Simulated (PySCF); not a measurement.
# The cost of calculations on C10H10

C10H10 (SMILES CCC#Cc1ccccc1) has 20 atoms, and is taken here as neutral and with spin multiplicity 1. An NMR calculation at the PBE0/pcSseg-1 level (220 basis functions) needed 42 s in PySCF, on 1 thread of an Arm Neoverse V2.

Neighbour distances: C–C 1.20 to 1.53 Å, C–H 1.08 to 1.09 Å. NMR calculation with field gradients and fields on a grid, computed with PySCF 2.14.0 (with in-house routines). Settings: pcSseg-1 (220 functions); density fitting. PBE0 took 42 s on 1 thread of an Arm Neoverse V2. Result: mean C shielding 84.0 ppm, mean H shielding 26.98 ppm, HOMO–LUMO gap 5.78 eV.

Another geometry was used too. Neighbour distances: C–C 1.20 to 1.53 Å, C–H 1.08 to 1.10 Å. Single point, run with PySCF 2.14.0. Settings: def2-SVP (190 functions). PBE took 13 s on 8 threads of an Arm Neoverse N1. Result: energy −386.23386 hartree, HOMO–LUMO gap 3.99 eV, dipole 0.59 D.

Times are wall-clock times, each measured once, in some cases on a host shared with other jobs. Results belong to these settings; their convergence is not shown here.
